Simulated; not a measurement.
SiN2H5OF at 3 levels of theory: results, times and hardware

SiN2H5OF (SMILES NN[SiH](O)F) has 10 atoms, and is taken here as neutral and with spin multiplicity 1. A run at the CCSD(T)/def2-SVP level (99 basis functions) needed 8.4 s, on 1 thread of an Intel Xeon 6975P-C (Granite Rapids). Every run below took under ten seconds.

Neighbour distances include: Si–F 1.62 Å, Si–O 1.65 Å, Si–N 1.72 Å, N–N 1.42 Å. Single points, computed with an electronic-structure code. Each run used 1 thread of an Intel Xeon 6975P-C (Granite Rapids).

Method   Basis                       Energy (hartree)  Correlation energy (hartree)  Wall time  Notes
MP2      def2-TZVPP (236 functions)  −576.33546        −1.03349                      5.7 s      9 frozen orbitals
CCSD(T)  def2-SVP (99 functions)     −575.68328        −0.85688                      8.4 s      9 frozen orbitals

No ratio is drawn from the two times, since the runs differ in settings.

Another geometry was used too. Neighbour distances include: Si–F 1.61 Å, Si–O 1.61 Å, Si–N 1.72 Å, N–N 1.43 Å. Single point, run with an electronic-structure code. Settings: def2-SVP (99 functions); no search from other starts. r²SCAN-D4 took 1.5 s on 1 thread of an Intel Xeon 6975P-C (Granite Rapids). Result: energy −576.68131 hartree, HOMO–LUMO gap 6.43 eV.

The CCSD(T)/def2-SVP run was launched with:
    dft run input.yaml --threads 1 --pin off --max-ram 2610MiB --events-out events.jsonl --progress --plain --runs-dir runs

Times are wall-clock times, each measured once on a host shared with other jobs, which makes it rough. The times of the program are those of a development build of December 2026. Unless noted, its times include a search for a lower state from other starts. The results hold for the settings shown, and need not be converged.
